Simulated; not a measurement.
Timings for BGeSiH5: HF and r²SCAN

BGeSiH5 (SMILES [BH2-]1[SiH2][GeH+]1) has 8 atoms, and is taken here as neutral and with spin multiplicity 3, which need not be its ground state. A run at the r²SCAN-D4/def2-SVP level (89 basis functions) finished in 2.8 s, on 2 threads of an Arm Neoverse V2. Every run below took under ten seconds.

Neighbour distances include: Ge–Si 2.50 Å, B–Ge 2.27 Å, B–Si 1.97 Å, Ge–H 1.63 Å. Single points, computed with an electronic-structure code. Settings: unrestricted. Each one ran with 2 threads of an Arm Neoverse V2.

Method     Basis                    Energy (hartree)  Wall time  Notes
r²SCAN-D4  def2-SVP (89 functions)  −2393.82591       2.8 s      no search from other starts
HF         STO-3G (37 functions)    −2364.51161       0.30 s

No ratio is drawn from the two times, since the runs differ in settings.

The r²SCAN-D4/def2-SVP run was launched with:
    dft run input.yaml --threads 2 --pin off --max-ram 4350MiB --events-out events.jsonl --progress --plain --runs-dir runs

Times are wall-clock times, each measured once on a shared host, where other jobs can slow it. The program was a development build of December 2026, and later builds may differ in speed. Unless noted, its times include a search for a lower state from other starts. Results belong to these settings; their convergence is not shown here.
